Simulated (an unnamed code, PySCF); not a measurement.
# C5H8B2O at 3 levels of theory: results, times and hardware

C5H8B2O (SMILES BOBC1=CCC1=C) has 16 atoms, and is taken here as neutral and with spin multiplicity 1. An NMR calculation at the PBE0/pcSseg-1 level (176 basis functions) finished in PySCF.

Neighbour distances include: B–O 1.29 to 1.30 Å, C–C 1.32 to 1.52 Å, B–C 1.56 Å, C–H 1.08 to 1.09 Å. Single points, computed with the unnamed code. Hardware for each run: 4 threads of an Arm Neoverse N1.
- r²SCAN-D4 (def2-SVP, 152 functions; no search from other starts): 3.6 s; energy −319.82891 hartree
- HF (STO-3G, 48 functions): 0.30 s; energy −314.27415 hartree

No ratio is drawn from the two times, since the runs differ in settings.

Neighbour distances include: B–O 1.29 to 1.30 Å, C–C 1.32 to 1.52 Å, B–C 1.56 Å, C–H 1.08 to 1.09 Å. NMR calculation with field gradients and fields on a grid, computed with PySCF 2.14.0 (with in-house routines). Settings: pcSseg-1 (176 functions); density fitting; PBE0. Result: mean C shielding 59.4 ppm, mean H shielding 26.56 ppm, HOMO–LUMO gap 5.43 eV.

The r²SCAN-D4/def2-SVP run was launched with `dft run input.yaml --threads 4 --pin off --max-ram 7830MiB --events-out events.jsonl --progress --plain --runs-dir runs`.

Each time is the wall time of a single run on a host shared with other jobs, which makes it rough. The unnamed code was a development build of December 2026, and later builds may differ in speed. Unless noted, its times include a search for a lower state from other starts. Results belong to these settings; their convergence is not shown here.
